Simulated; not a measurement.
# Timings for In5Al3As8: PBEsol and HSE06

The system is a periodic cell of composition In5Al3As8. A run at the HSE06 level (128 atoms, 1×1×1 k mesh) took 4.0 min, on one NVIDIA GB300 GPU and 8 threads of an Arm Neoverse V2. Every run below took under five minutes.

Cell: 128 atoms, space group P1, edges of 16.762 Å, angles of 60°, 26.02 Å³ per atom. Single point with forces, populations and analysis of states, computed with an electronic-structure code. Settings: plane waves to 420 eV with PAW; a 1×1×1 k mesh; no spin polarisation. HSE06 took 4.0 min on one NVIDIA GB300 GPU and 8 threads of an Arm Neoverse V2. Result: gap 1.26 eV, largest force 0.115 eV/Å.

Starting cell: 128 atoms, space group P1, edges of 16.773 Å, angles of 60°, 26.07 Å³ per atom. Relaxation of the atoms and part of the cell, run with an electronic-structure code. Further output: populations. Settings: plane waves to 420 eV with PAW; a 1×1×1 shifted k mesh; no spin polarisation. PBEsol took 17 s on one NVIDIA GB300 GPU and 8 threads of an Arm Neoverse V2. Result: relaxed volume 26.02 Å³/atom, gap 1.36 eV.

The HSE06 run was launched with `dft run in.yaml --threads 8 --pin off --max-ram 118750MiB --runs-dir r --events-out ev --progress --plain --backend cuda --devices 0,`.

Each time is the wall time of a single run on a host shared with other jobs, which makes it rough. Other jobs may have used the GPU too. The program was a development build of December 2026, and later builds may differ in speed. Gaps are read on the k mesh, which can miss the band edges. The results hold for the settings shown, and need not be converged.
